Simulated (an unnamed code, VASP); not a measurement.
# Timings for Si24O46: PBE, HSE06 and more

The system is a supercell of composition Si24O46. A run at the HSE06 level (70 atoms, 1×1×1 k mesh) finished in 32 s in the unnamed code, on 8 threads of an Intel Xeon Platinum 8488C (Sapphire Rapids), building on an earlier run.

Cell: 70 atoms, edges of 10.042, 10.042 and 11.019 Å, angles of 90°, 90° and 120°, 13.75 Å³ per atom. Single points with forces, run with the unnamed code. Settings: a 1×1×1 k mesh; no spin polarisation. Each run used 8 threads of an Intel Xeon Platinum 8488C (Sapphire Rapids).
- PBE (plane waves to 420 eV with PAW (an earlier set); started from an earlier run): 1.6 s; gap 3.82 eV, largest force 0.008 eV/Å
- r²SCAN (plane waves to 500 eV with PAW (an earlier set)): 5.0 s; gap 4.23 eV, largest force 0.383 eV/Å
- HSE06 (plane waves to 420 eV with PAW (an earlier set); started from an earlier run; also populations and analysis of states): 32 s; gap 5.04 eV, largest force 0.480 eV/Å

No ratio to PBE is drawn for r²SCAN or HSE06, since the runs differ in settings. The gap is 1.22 eV wider with HSE06 than with PBE.

The cell is the same as above. Single points with forces and stress, computed with VASP 6.6.1. Settings: a 1×1×1 k mesh; no spin polarisation.
- r²SCAN (plane waves to 580 eV with PAW (O, Si)): gap 4.23 eV, pressure −6.2 GPa, largest force 0.338 eV/Å
- HSE06 (plane waves to 520 eV with PAW (O, Si); PRECFOCK = Fast; also fields on a grid): gap 5.06 eV, pressure −6.3 GPa, largest force 0.451 eV/Å

The HSE06 (unnamed code) run was launched with `dft run input.yaml --threads 8 --pin off --max-ram 19783MiB --backend cpu --events-out ev --progress --plain --runs-dir out`.

Times are wall-clock times, each measured once on a host shared with other jobs, which makes it rough. The times of the unnamed code are those of a development build of December 2026. Gaps lie between the cell's highest filled and lowest empty level on the k mesh. The 1×1×1 mesh is coarse, and a denser one would cost more. The results hold for the settings shown, and need not be converged.
